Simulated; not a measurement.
# GeNHO at 11 levels of theory: results, times and hardware

GeNHO has 4 atoms, and is taken here as neutral and with spin multiplicity 3, which need not be its ground state. A run at the CCSDT(Q)/cc-pVDZ level (60 basis functions) took 1.8 min, on 1 thread of an Intel Xeon Platinum 8259CL (Cascade Lake). Every run below took under five minutes.

Neighbour distances: Ge–N 1.93 Å, N–O 1.18 Å, Ge–H 1.59 Å. Single points, run with an electronic-structure code. Settings: cc-pVDZ (60 functions); unrestricted. Each run used 1 thread of an Intel Xeon Platinum 8259CL (Cascade Lake).

| Method | Energy (hartree) | Correlation energy (hartree) | Dipole (D) | Wall time | Notes |
| --- | --- | --- | --- | --- | --- |
| PBE | −2207.01359 | – | – | 1.5 s |  |
| r²SCAN | −2207.38120 | – | 0.92 | 4.1 s | also forces |
| HF | −2205.13688 | – | – | 4.5 s |  |
| B3LYP | −2207.50064 | – | – | 2.7 s |  |
| CAM-B3LYP | −2207.52164 | – | – | 3.6 s |  |
| r²SCAN0 | −2207.33200 | – | – | 5.5 s |  |
| B2PLYP | −2206.91998 | – | – | 4.1 s | 16 frozen orbitals |
| RPA@PBE | −2205.74427 | −0.66079 | – | 3.8 s | 16 frozen orbitals |
| CCSD(T) | −2205.57473 | −0.43784 | – | 22 s | 16 frozen orbitals; also forces |
| CCSDT(Q) | −2205.57905 | −0.44215 | – | 1.8 min | 16 frozen orbitals |

No ratio to PBE is drawn for the higher levels, because of different settings or searches for a lower state. CCSDT(Q) lies 4.32 millihartree below CCSD(T). The T1 diagnostic reaches 0.055, so coupled cluster is less dependable here than usual.

Another geometry was used too. Neighbour distances: Ge–N 1.94 Å, N–O 1.19 Å, Ge–H 1.56 Å. The geometry need not be a minimum. Single points, run with an electronic-structure code. Settings: cc-pVDZ (60 functions). Each one ran with 1 thread of an Intel Xeon Platinum 8259CL (Cascade Lake).

| Method | Energy (hartree) | Correlation energy (hartree) | Wall time | Notes |
| --- | --- | --- | --- | --- |
| PBE | −2207.01341 | – | 1.7 s | unrestricted |
| MP2 | −2205.54007 | −0.41720 | 4.2 s | 16 frozen orbitals; restricted open-shell |

No ratio is drawn from the two times, since the runs differ in settings.

The CCSDT(Q) run was launched with `dft run in.yaml --threads 1 --pin off --events-out ev --progress --plain --max-ram 2393MiB`.

Times are wall-clock times, each measured once on a host shared with other jobs, which makes it rough. The times of the program are those of a development build of December 2026. Unless noted, its times include a search for a lower state from other starts. The results hold for the settings shown, and need not be converged.
